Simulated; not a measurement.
# Timings for C12H12O4PRe: PBE, RPA@PBE and more

C12H12O4PRe has 30 atoms, and is taken here as neutral and with spin multiplicity 1. A run at the RPA@PBE/def2-SVP level (334 basis functions) finished in 15 s, on one NVIDIA H100 GPU and 2 threads of an AMD EPYC 7R13 (Zen 3), building on an earlier run.

Neighbour distances include: Re–P 2.49 Å, Re–C 1.97 to 2.00 Å, C–P 1.84 to 1.85 Å, C–O 1.16 to 1.17 Å. Single points, run with an electronic-structure code. Settings: no search from other starts; core potential; started from an earlier run. Each run used one NVIDIA H100 GPU and 2 threads of an AMD EPYC 7R13 (Zen 3).

| Method | Basis | Energy (hartree) | Correlation energy (hartree) | HOMO–LUMO gap (eV) | Wall time | Notes |
| --- | --- | --- | --- | --- | --- | --- |
| PBE-D4 | def2-SVP (334 functions) | −1183.59409 | – | 3.61 | 5.5 s |  |
| r²SCAN-D4 | def2-TZVP (645 functions) | −1185.17557 | – | 3.89 | 9.1 s | density fitting |
| PBE0-D4 | def2-SVP (334 functions) | −1183.56695 | – | 5.51 | 8.5 s |  |
| MP2 | def2-SVP (334 functions) | −1181.41758 | −2.89407 | – | 7.5 s | 21 frozen orbitals |
| RPA@PBE | def2-SVP (334 functions) | −1182.62257 | −4.28103 | – | 15 s | 21 frozen orbitals |

No ratio to PBE-D4/def2-SVP is drawn for the higher levels, because of different settings or a start from an earlier run. A busy host probably lengthened the runs of PBE0-D4/def2-SVP, MP2/def2-SVP and RPA@PBE/def2-SVP.

The RPA@PBE/def2-SVP run was launched with `dft run in.yaml --threads 2 --pin off --events-out ev --progress --plain --max-ram 32768MiB --backend cuda --devices 0, --max-vram 18GiB`.

Times are wall-clock times, each measured once on a host shared with other jobs, which makes it rough. Other jobs may have used the GPU too. The program was a development build of December 2026, and later builds may differ in speed. The results hold for the settings shown, and need not be converged.
